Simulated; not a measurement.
# What PBE and CCSD(T) cost for GeH4SO

GeH4SO has 7 atoms, and is taken here as neutral and with spin multiplicity 1. A run at the CCSD(T)/def2-TZVPP level (177 basis functions) finished in 35 s, on 2 threads of an Intel Xeon Platinum 8375C (Ice Lake). Every run below took under a minute.

Neighbour distances: Ge–S 2.69 Å, Ge–O 1.65 Å, Ge–H 1.55 Å, S–H 1.34 Å. Single points, run with an electronic-structure code. Each run used 2 threads of an Intel Xeon Platinum 8375C (Ice Lake).

| Method | Basis | Energy (hartree) | Correlation energy (hartree) | HOMO–LUMO gap (eV) | Wall time | Notes |
| --- | --- | --- | --- | --- | --- | --- |
| BLYP-D4 | def2-TZVPP (177 functions) | −2552.88911 | – | – | 1.4 s |  |
| PBE-D4 | def2-TZVPP (177 functions) | −2552.27298 | – | – | 1.4 s |  |
| B97M-V | def2-TZVPP (177 functions) | −2552.32238 | – | – | 6.0 s |  |
| r²SCAN-D4 | def2-TZVPP (177 functions) | −2552.76175 | – | – | 2.6 s |  |
| HF | STO-3G (36 functions) | −2520.97399 | – | – | 0.15 s |  |
| B3LYP-D4 | def2-TZVPP (177 functions) | −2552.91022 | – | – | 2.0 s |  |
| PBE0-D4 | def2-TZVPP (177 functions) | −2552.35059 | – | 6.01 | 2.1 s |  |
| ωB97M-V | def2-TZVPP (177 functions) | −2552.65955 | – | – | 5.5 s |  |
| PBE-QIDH | def2-TZVPP (177 functions) | −2551.92320 | – | – | 4.0 s | 15 frozen orbitals |
| MP2 | def2-QZVPP (336 functions) | −2551.13986 | −0.99736 | – | 12 s | 15 frozen orbitals |
| RPA@PBE | def2-TZVPP (177 functions) | −2551.14209 | −1.12326 | – | 3.3 s | 15 frozen orbitals |
| CCSD(T) | def2-TZVPP (177 functions) | −2550.83436 | −0.75049 | – | 35 s | 15 frozen orbitals |

On like hardware and at like settings, PBE-QIDH/def2-TZVPP took about 2.7 times as long as PBE-D4/def2-TZVPP, RPA@PBE/def2-TZVPP about 2.3 times and CCSD(T)/def2-TZVPP about 24 times. No ratio to PBE-D4/def2-TZVPP is drawn for MP2/def2-QZVPP, since the runs differ in settings.

The CCSD(T)/def2-TZVPP run was launched with `dft run in.yaml --threads 2 --pin off --events-out ev --progress --plain --max-ram 4352MiB`.

Each time is the wall time of a single run on a host shared with other jobs, which makes it rough. The program was a development build of December 2026, and later builds may differ in speed. Unless noted, its times include a search for a lower state from other starts. Results belong to these settings; their convergence is not shown here.
